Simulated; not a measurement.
# How long does CCSD(T) take for CH5AlClFOSi?

CH5AlClFOSi (SMILES [CH3][Al]([Cl])[SiH](O)F) has 11 atoms, and is taken here as neutral and with spin multiplicity 1. A run at the CCSD(T)/def2-TZVPP level (289 basis functions) took 82 s, on 4 threads of an Intel Xeon 6975P-C (Granite Rapids). Every run below took under five minutes.

Neighbour distances include: Al–Cl 2.11 Å, Al–Si 2.47 Å, Si–F 1.61 Å, Si–O 1.64 Å. Single points, computed with an electronic-structure code. Hardware for each run: 4 threads of an Intel Xeon 6975P-C (Granite Rapids).

| Method | Basis | Energy (hartree) | Correlation energy (hartree) | HOMO–LUMO gap (eV) | Dipole (D) | Wall time | Notes |
| --- | --- | --- | --- | --- | --- | --- | --- |
| PBE-D4 | def2-TZVPP (289 functions) | −1207.92718 | – | 3.69 | 2.78 | 2.1 s | also forces |
| r²SCAN-D4 | def2-TZVPP (289 functions) | −1208.44620 | – | 4.16 | 2.84 | 3.8 s | also forces |
| B3LYP-D4 | def2-TZVPP (289 functions) | −1208.70488 | – | 5.26 | 2.80 | 4.1 s | also forces |
| PBE0-D4 | def2-TZVPP (289 functions) | −1208.02256 | – | 5.62 | – | 3.0 s |  |
| ωB97X-V | def2-TZVPP (289 functions) | −1208.40308 | – | 9.82 | – | 6.0 s |  |
| B2PLYP | def2-TZVPP (289 functions) | −1208.12591 | – | – | – | 4.6 s | 18 frozen orbitals |
| MP2 | def2-QZVPP (531 functions) | −1206.93681 | −1.13370 | – | – | 19 s | 18 frozen orbitals |
| CCSD(T) | def2-TZVPP (289 functions) | −1206.89423 | −1.13061 | – | – | 82 s | 18 frozen orbitals |

With matching settings and hardware, r²SCAN-D4/def2-TZVPP took about 1.8 times as long as PBE-D4/def2-TZVPP, and B3LYP-D4/def2-TZVPP about 2.0 times. No ratio to PBE-D4/def2-TZVPP is drawn for the other higher levels, since the runs differ in settings.

The CCSD(T)/def2-TZVPP run was launched with `dft run in.yaml --threads 4 --pin off --events-out ev --progress --plain --max-ram 10444MiB`.

Each time is the wall time of a single run on a host shared with other jobs, which makes it rough. The program was a development build of December 2026, and later builds may differ in speed. Unless noted, its times include a search for a lower state from other starts. Results belong to these settings; their convergence is not shown here.
